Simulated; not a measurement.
# Ge2H4O6: results and run times by method

Ge2H4O6 has 12 atoms, and is taken here as neutral and with spin multiplicity 3, which need not be its ground state. A run at the PBE0-D4/def2-TZVP level (306 basis functions) finished in 34 s, on 4 threads of an Arm Neoverse V1.

Neighbour distances: Ge–O 1.64 to 2.09 Å, O–O 1.48 Å, Ge–H 1.52 Å, O–H 0.97 Å. Single points, computed with an electronic-structure code. Settings: def2-TZVP (306 functions); unrestricted; no search from other starts. Each one ran with 4 threads of an Arm Neoverse V1.
- PBE-D4 (started from an earlier run): 13 s; energy −4606.77981 hartree
- r²SCAN-D4 (started from an earlier run): 61 s; energy −4607.62518 hartree
- PBE0-D4: 34 s; energy −4606.84017 hartree

No ratio to PBE-D4 is drawn for r²SCAN-D4 or PBE0-D4, because of different settings or a start from an earlier run.

The PBE0-D4 run was launched with `dft run in.yaml --threads 4 --pin off --events-out ev --progress --plain --max-ram 4787MiB`.

Times are wall-clock times, each measured once on a host shared with other jobs, which makes it rough. The times of the program are those of a development build of December 2026. Results belong to these settings; their convergence is not shown here.
